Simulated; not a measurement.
# What PBEsol and HSE06 cost for B32P32

The system is a supercell of composition B32P32. A run at the HSE06 level (64 atoms, 1×1×1 shifted k mesh) needed 97 s, on 7 threads of an Arm Neoverse V2. Every run below took under five minutes.

Cell: 64 atoms, edges of 9.040 Å, angles of 90°, 11.54 Å³ per atom. Single point with forces, populations and analysis of states, computed with an electronic-structure code. Settings: plane waves to 420 eV with PAW; a 1×1×1 shifted k mesh; no spin polarisation; symmetry off. HSE06 took 97 s on 7 threads of an Arm Neoverse V2. Result: largest force 0.195 eV/Å.

At one k point in this cell, the results of HSE06 may be off.

Starting cell: 64 atoms, edges of 9.040 Å, angles of 90°, 11.54 Å³ per atom. Its atoms' positions may differ from those above. Relaxation of the atoms, run with an electronic-structure code. Further output: populations. Settings: plane waves to 420 eV with PAW; a 1×1×1 shifted k mesh; no spin polarisation; symmetry off. PBEsol took 18 s on 7 threads of an Arm Neoverse V2. Result: gap 1.22 eV.

The HSE06 run was launched with `dft run in.yaml --threads 7 --pin off --max-ram 13300MiB --runs-dir r --events-out ev --progress --plain`.

Times are wall-clock times, each measured once on a shared host, where other jobs can slow it. The times of the program are those of a development build of December 2026. Gaps lie between the cell's highest filled and lowest empty level on the k mesh. Results belong to these settings; their convergence is not shown here.
